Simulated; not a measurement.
# C2H10AlNSi at 8 levels of theory: results, times and hardware

C2H10AlNSi (SMILES C[SiH](C)[NH][AlH2]) has 15 atoms, and is taken here as neutral and with spin multiplicity 1. A run at the CCSD(T)/def2-TZVPP level (317 basis functions) took 10 min, on 4 threads of an AMD EPYC 7B13 (Zen 3).

Neighbour distances include: Si–N 1.73 Å, Si–C 1.87 Å, Al–N 1.78 Å, Si–H 1.49 Å. Single points, run with an electronic-structure code. Each run used 4 threads of an AMD EPYC 7B13 (Zen 3).

| Method | Basis | Energy (hartree) | Correlation energy (hartree) | HOMO–LUMO gap (eV) | Dipole (D) | Wall time | Notes |
| --- | --- | --- | --- | --- | --- | --- | --- |
| PBE-D4 | def2-TZVPP (317 functions) | −668.57811 | – | 4.64 | 1.51 | 2.9 s | also forces |
| r²SCAN-D4 | def2-TZVPP (317 functions) | −668.91849 | – | 5.25 | 1.51 | 5.0 s | also forces |
| B3LYP-D4 | def2-TZVPP (317 functions) | −669.12803 | – | 6.22 | 1.40 | 6.0 s | also forces |
| PBE0-D4 | def2-TZVPP (317 functions) | −668.65485 | – | 6.65 | – | 3.7 s |  |
| ωB97X-V | def2-TZVPP (317 functions) | −668.92902 | – | 10.89 | – | 9.0 s |  |
| B2PLYP | def2-TZVPP (317 functions) | −668.69074 | – | – | – | 6.5 s | 13 frozen orbitals |
| MP2 | def2-QZVPP (611 functions) | −667.86834 | −0.83069 | – | – | 30 s | 13 frozen orbitals |
| CCSD(T) | def2-TZVPP (317 functions) | −667.88435 | −0.87008 | – | – | 10 min | 13 frozen orbitals |

With matching settings and hardware, r²SCAN-D4/def2-TZVPP took about 1.7 times as long as PBE-D4/def2-TZVPP, and B3LYP-D4/def2-TZVPP about 2.1 times. No ratio to PBE-D4/def2-TZVPP is drawn for the other higher levels, since the runs differ in settings.

The CCSD(T)/def2-TZVPP run was launched with `dft run in.yaml --threads 4 --pin off --events-out ev --progress --plain --max-ram 10444MiB`.

Each time is the wall time of a single run on a shared host, where other jobs can slow it. The program was a development build of December 2026, and later builds may differ in speed. Unless noted, its times include a search for a lower state from other starts. The results hold for the settings shown, and need not be converged.
